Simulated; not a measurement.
# Mo31AlS63 at 3 levels of theory: results, times and hardware

The system is a supercell of composition Mo31AlS63 with a charge of −1 per cell. A run at the HSE06 level (95 atoms, 1×1×1 shifted k mesh) needed 41 s, on one NVIDIA H100 GPU and 4 threads of an AMD EPYC 7R13 (Zen 3), building on an earlier run. Every run below took under a minute.

Cell: 95 atoms, edges of 12.489, 12.489 and 12.083 Å, angles of 90°, 90° and 120°, 17.18 Å³ per atom. Single points with forces, computed with an electronic-structure code. Settings: no spin polarisation. Hardware for each run: one NVIDIA H100 GPU and 4 threads of an AMD EPYC 7R13 (Zen 3).

| Method | Basis | k mesh | Gap (eV) | Largest force (eV/Å) | Wall time | Notes |
| --- | --- | --- | --- | --- | --- | --- |
| PBE | PAW (an earlier set), 420 eV | 2×2×2 shifted | 0.41 | 0.068 | 18 s | started from an earlier run; also populations and analysis of states |
| r²SCAN | PAW (an earlier set), 500 eV | 1×1×1 shifted | 0.51 | 0.241 | 9.5 s |  |
| HSE06 | PAW (an earlier set), 420 eV | 1×1×1 shifted | 0.95 | 0.588 | 41 s | started from an earlier run; also populations and analysis of states |

No ratio to PBE is drawn for r²SCAN or HSE06, since the runs differ in settings.

Each time is the wall time of a single run on a shared host, where other jobs can slow it. Other jobs may have used the GPU too. The times of the program are those of a development build of December 2026. Gaps lie between the cell's highest filled and lowest empty level on the k mesh. The results hold for the settings shown, and need not be converged.
